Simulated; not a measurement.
# B4SbAs3 at 2 levels of theory: results, times and hardware

The system is a crystal of composition B4SbAs3. A run at the r²SCAN level (8 atoms, 8×8×8 k mesh) took 62 s, on 4 threads of an Intel Xeon at 2.5 GHz (Skylake/Cascade Lake).

Cell: 8 atoms, space group R3m, edges of 11.518 Å, angles of 17.3°, 14.78 Å³ per atom. Single points with forces, stress and bands on a path, computed with an electronic-structure code. Settings: an 8×8×8 k mesh; no spin polarisation. Each one ran with 4 threads of an Intel Xeon at 2.5 GHz (Skylake/Cascade Lake).

| Method | Basis | Gap (eV) | Pressure (GPa) | Largest force (eV/Å) | Wall time |
| --- | --- | --- | --- | --- | --- |
| PBE | PAW, 420 eV | 0.73 | 1.9 | 0.087 | 35 s |
| r²SCAN | PAW, 500 eV | 0.87 | 0.0 | 0.001 | 62 s |

No cost ratio is given, since the runs differ in settings.

Starting cell: 8 atoms, space group R3m, edges of 11.576 Å, angles of 17.3°, 15.01 Å³ per atom. Relaxation of cell and atoms, computed with an electronic-structure code. Settings: plane waves to 500 eV with PAW; an 8×8×8 k mesh; no spin polarisation. r²SCAN took 3.7 min on 4 threads of an Intel Xeon at 2.5 GHz (Skylake/Cascade Lake). Result: relaxed volume 14.78 Å³/atom, gap 0.87 eV.

The r²SCAN (single point) run was launched with `dft run input.yaml --threads 4 --pin off --max-ram 6451MiB --backend cpu --events-out ev --progress --plain --runs-dir out`.

Times are wall-clock times, each measured once on a shared host, where other jobs can slow it. The program was a development build of December 2026, and later builds may differ in speed. Gaps are read on the k mesh, which can miss the band edges. The results hold for the settings shown, and need not be converged.
